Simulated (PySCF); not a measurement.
# C6H5BrO at 2 levels of theory: results, times and hardware

C6H5BrO (SMILES BrC1=CC2C=CC1O2) has 13 atoms, and is taken here as neutral and with spin multiplicity 1. An NMR calculation at the PBE0/pcSseg-1 level (185 basis functions) took 27 s in PySCF, on 1 thread of an Arm Neoverse V2. Every run below took under five minutes.

Neighbour distances: C–Br 1.86 Å, C–O 1.42 Å, C–C 1.32 to 1.54 Å, C–H 1.07 to 1.08 Å. NMR calculations with field gradients and fields on a grid, run with PySCF 2.14.0 (with in-house routines). Settings: density fitting. Each run used 1 thread of an Arm Neoverse V2.

| Method | Basis | Mean C shielding (ppm) | Mean H shielding (ppm) | HOMO–LUMO gap (eV) | Wall time | Notes |
| --- | --- | --- | --- | --- | --- | --- |
| PW91 | ANO-RCC-VDZP (150 functions) | 55.6 | 25.10 | 3.40 | 1.9 min | also a triplet excitation |
| PBE0 | pcSseg-1 (185 functions) | 52.0 | 25.25 | 5.52 | 27 s |  |

No ratio is drawn from the two times, since the runs differ in settings.

Each time is the wall time of a single run on a shared host, where other jobs can slow it. The results hold for the settings shown, and need not be converged.
